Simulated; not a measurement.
# Timings for Cs4Pb4Br3Cl9: PBEsol and HSE06

The system is a periodic cell of composition Cs4Pb4Br3Cl9. A run at the HSE06 level (40 atoms, 1×1×1 shifted k mesh) needed 83 s, on one NVIDIA H100 GPU and 2 threads of an AMD EPYC 7R13 (Zen 3). Every run below took under five minutes.

Cell: 40 atoms, space group P1, edges of 11.246 Å, angles of 90°, 35.56 Å³ per atom. Single point with forces, populations and analysis of states, run with an electronic-structure code. Settings: plane waves to 420 eV with PAW; a 1×1×1 shifted k mesh; no spin polarisation; symmetry off. HSE06 took 83 s on one NVIDIA H100 GPU and 2 threads of an AMD EPYC 7R13 (Zen 3). Result: gap 4.25 eV, largest force 0.047 eV/Å.

Starting cell: 40 atoms, space group P1, edges of 11.367 Å, angles of 90°, 36.71 Å³ per atom. Relaxation of the atoms and part of the cell, computed with an electronic-structure code. Further output: populations. Settings: plane waves to 420 eV with PAW; a 1×1×1 shifted k mesh; no spin polarisation; symmetry off. PBEsol took 78 s on one NVIDIA H100 GPU and 2 threads of an AMD EPYC 7R13 (Zen 3). Result: relaxed volume 35.56 Å³/atom, gap 3.32 eV.

The HSE06 run was launched with `dft run in.yaml --threads 2 --pin off --max-ram 30400MiB --runs-dir r --events-out ev --progress --plain --backend cuda --devices 0, --max-vram 18GiB`.

Times are wall-clock times, each measured once on a host shared with other jobs, which makes it rough. Other jobs may have used the GPU too. The times of the program are those of a development build of December 2026. Gaps are read on the k mesh, which can miss the band edges. The results hold for the settings shown, and need not be converged.
